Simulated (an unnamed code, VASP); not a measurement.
# How long does r²SCAN take for Na2SrTe2?

The system is a crystal of composition Na2SrTe2. A relaxation of cell and atoms at the r²SCAN+rVV10 level (10 atoms, 6×6×2 k mesh) took 70 s in the unnamed code, on 4 threads of an Arm Neoverse V1.

Starting cell: 10 atoms, space group P6_3/mmc, edges of 4.807, 4.807 and 16.700 Å, angles of 90°, 90° and 120°, 33.41 Å³ per atom. Relaxation of cell and atoms, computed with the unnamed code. Settings: plane waves to 500 eV with PAW; a 6×6×2 k mesh; no spin polarisation. r²SCAN+rVV10 took 70 s on 4 threads of an Arm Neoverse V1. Result: relaxed volume 33.76 Å³/atom, gap 2.50 eV.

The cell is the same as at the start above. Single point with forces and stress, computed with VASP 6.6.1. Settings: plane waves to 500 eV with PAW (Na_pv, Sr_sv, Te); a 6×6×2 k mesh; no spin polarisation; PBEsol. Result: gap 1.90 eV, pressure 0.1 GPa.

The r²SCAN+rVV10 run was launched with `dft run input.yaml --threads 4 --pin off --max-ram 4608MiB --backend cpu --events-out ev --progress --plain --runs-dir out`.

Each time is the wall time of a single run on a shared host, where other jobs can slow it. The unnamed code was a development build of December 2026, and later builds may differ in speed. Gaps are read on the k mesh, which can miss the band edges. The results hold for the settings shown, and need not be converged.
